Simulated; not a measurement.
# The cost of calculations on CH4CaGe

CH4CaGe has 7 atoms, and is taken here as neutral and with spin multiplicity 1. A run at the CCSD(T)/def2-TZVP level (139 basis functions) needed 30 s, on 1 thread of an Intel Xeon 6975P-C (Granite Rapids). Every run below took under a minute.

Neighbour distances: Ca–Ge 2.89 Å, Ge–C 2.05 Å, Ge–H 1.66 Å, C–H 1.10 Å. Single points, computed with an electronic-structure code. Each run used 1 thread of an Intel Xeon 6975P-C (Granite Rapids).
- PBE0 (def2-TZVPD, 163 functions; also forces): 6.6 s; energy −2794.57830 hartree, HOMO–LUMO gap 2.16 eV, dipole 4.22 D
- CCSD(T) (def2-TZVP, 139 functions; 15 frozen orbitals): 30 s; energy −2792.97952 hartree, correlation energy −0.70310 hartree

No cost ratio is given, since the runs differ in settings.

Another geometry was used too. Neighbour distances: Ca–Ge 2.59 Å, Ge–C 2.06 Å, Ge–H 1.72 Å, C–H 1.09 to 1.10 Å. Single point, run with an electronic-structure code. Settings: def2-SVP (90 functions); no search from other starts. r²SCAN-D4 took 2.4 s on 1 thread of an Intel Xeon 6975P-C (Granite Rapids). Result: energy −2794.59666 hartree.

The CCSD(T)/def2-TZVP run was launched with `dft run input.yaml --threads 1 --pin off --max-ram 2610MiB --events-out events.jsonl --progress --plain --runs-dir runs`.

Times are wall-clock times, each measured once on a shared host, where other jobs can slow it. The times of the program are those of a development build of December 2026. Unless noted, its times include a search for a lower state from other starts. Results belong to these settings; their convergence is not shown here.
